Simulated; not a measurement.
The cost of calculations on Ni8Si8H

The system is a supercell of composition Ni8Si8H. A run at the r²SCAN level (17 atoms, 4×4×4 k mesh) took 29 s, on 4 threads of an Intel Xeon 6975P-C (Granite Rapids). Every run below took under a minute.

Cell: 17 atoms, edges of 6.549, 7.599 and 6.160 Å, angles of 55.7°, 73.4° and 51°, 11.50 Å³ per atom. Single points with forces, computed with an electronic-structure code. Settings: a 4×4×4 k mesh; no spin polarisation. Hardware for each run: 4 threads of an Intel Xeon 6975P-C (Granite Rapids).

Method  Basis                         Gap (eV)  Largest force (eV/Å)  Wall time
LDA     PAW (an earlier set), 420 eV  none      0.189                 13 s
PBEsol  PAW (an earlier set), 420 eV  none      0.080                 12 s
r²SCAN  PAW (an earlier set), 500 eV  none      0.135                 29 s

No ratio to LDA is drawn for r²SCAN, since the runs differ in settings.

The r²SCAN run was launched with:
    dft run input.yaml --threads 4 --pin off --max-ram 9420MiB --backend cpu --events-out ev --progress --plain --runs-dir out

Each time is the wall time of a single run on a shared host, where other jobs can slow it. The times of the program are those of a development build of December 2026. Results belong to these settings; their convergence is not shown here.
